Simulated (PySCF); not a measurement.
# What BLYP and CAM-B3LYP cost for EuSF

EuSF has 3 atoms, and is taken here as neutral and with spin multiplicity 1. A run at the CAM-B3LYP level (65 basis functions) took 2.5 s in PySCF, on 2 threads of an Arm Neoverse V2, building on an earlier run.

Neighbour distances: Eu–S 2.35 Å, Eu–F 2.03 Å. Single points with forces, computed with PySCF 2.14.0. Settings: Eu lcecp-1-SVP with ECP52, S def2-SVP, F def2-SVP (65 functions); density fitting; 6 f electrons in the core, outside the multiplicity; started from an earlier run. Hardware for each run: 2 threads of an Arm Neoverse V2.
- BLYP: 2.1 s; energy −533.22251 hartree, HOMO–LUMO gap 1.45 eV, dipole 7.29 D
- CAM-B3LYP: 2.5 s; energy −533.19665 hartree, HOMO–LUMO gap 5.02 eV, dipole 8.55 D

No cost ratio is given, because of a start from an earlier run.

The CAM-B3LYP run was launched with `OMP_NUM_THREADS=2 python run.py`.

Times are wall-clock times, each measured once on a host shared with other jobs, which makes it rough. Results belong to these settings; their convergence is not shown here.
